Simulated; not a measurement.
# GaSi2H7O3: results and run times by method

GaSi2H7O3 has 13 atoms, and is taken here as neutral and with spin multiplicity 1. A run at the r²SCAN-D4/def2-SVP level (145 basis functions) took 4.8 s, on 2 threads of an Arm Neoverse V1.

Neighbour distances include: Ga–Si 2.69 Å, Ga–O 1.73 to 2.18 Å, Si–O 1.59 to 1.71 Å, Ga–H 1.50 Å. Single points, run with an electronic-structure code. Hardware for each run: 2 threads of an Arm Neoverse V1.

| Method | Basis | Energy (hartree) | HOMO–LUMO gap (eV) | Wall time | Notes |
| --- | --- | --- | --- | --- | --- |
| r²SCAN-D4 | def2-SVP (145 functions) | −2733.11364 | 6.66 | 4.8 s | no search from other starts |
| HF | STO-3G (58 functions) | −2697.81508 | – | 0.54 s |  |

No ratio is drawn from the two times, since the runs differ in settings.

The r²SCAN-D4/def2-SVP run was launched with `dft run input.yaml --threads 2 --pin off --max-ram 6090MiB --events-out events.jsonl --progress --plain --runs-dir runs`.

Times are wall-clock times, each measured once on a shared host, where other jobs can slow it. The program was a development build of December 2026, and later builds may differ in speed. Unless noted, its times include a search for a lower state from other starts. Results belong to these settings; their convergence is not shown here.
